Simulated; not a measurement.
# BSiH5F2 at 12 levels of theory: results, times and hardware

BSiH5F2 has 9 atoms, and is taken here as neutral and with spin multiplicity 1. A run at the CCSD(T)/def2-TZVPP level (205 basis functions) took 56 s, on 4 threads of an Arm Neoverse V1. Every run below took under a minute.

Neighbour distances: B–Si 2.21 Å, B–F 1.36 Å, Si–H 1.48 to 1.49 Å, B–H 1.27 to 1.36 Å. The geometry comes from a search for a transition state. Single points, computed with an electronic-structure code. Hardware for each run: 4 threads of an Arm Neoverse V1.

| Method | Basis | Energy (hartree) | Correlation energy (hartree) | HOMO–LUMO gap (eV) | Wall time | Notes |
| --- | --- | --- | --- | --- | --- | --- |
| BLYP-D4 | def2-TZVPP (205 functions) | −517.13313 | – | – | 2.5 s |  |
| PBE-D4 | def2-TZVPP (205 functions) | −516.77920 | – | – | 2.0 s |  |
| B97M-V | def2-TZVPP (205 functions) | −517.02769 | – | – | 7.5 s |  |
| r²SCAN-D4 | def2-TZVPP (205 functions) | −517.03704 | – | – | 6.0 s |  |
| HF | STO-3G (29 functions) | −508.87506 | – | – | 0.15 s |  |
| B3LYP-D4 | def2-TZVPP (205 functions) | −517.20130 | – | – | 2.0 s |  |
| PBE0-D4 | def2-TZVPP (205 functions) | −516.81244 | – | 6.86 | 1.9 s |  |
| ωB97M-V | def2-TZVPP (205 functions) | −517.05788 | – | – | 6.0 s |  |
| B2PLYP | def2-TZVPP (205 functions) | −516.89994 | – | – | 3.5 s | 8 frozen orbitals |
| MP2 | def2-QZVPP (391 functions) | −516.36594 | −0.83763 | – | 18 s | 8 frozen orbitals |
| RPA@PBE | def2-TZVPP (205 functions) | −516.71009 | −1.25716 | – | 3.5 s | 8 frozen orbitals |
| CCSD(T) | def2-TZVPP (205 functions) | −516.33919 | −0.83012 | – | 56 s | 8 frozen orbitals |

At the same numerical settings on the same kind of machine, B2PLYP/def2-TZVPP took about 1.7 times as long as PBE-D4/def2-TZVPP, RPA@PBE/def2-TZVPP about 1.7 times and CCSD(T)/def2-TZVPP about 28 times. No ratio to PBE-D4/def2-TZVPP is drawn for MP2/def2-QZVPP, since the runs differ in settings.

The CCSD(T)/def2-TZVPP run was launched with `dft run in.yaml --threads 4 --pin off --events-out ev --progress --plain --max-ram 9574MiB`.

Each time is the wall time of a single run on a host shared with other jobs, which makes it rough. The program was a development build of December 2026, and later builds may differ in speed. Unless noted, its times include a search for a lower state from other starts. Results belong to these settings; their convergence is not shown here.
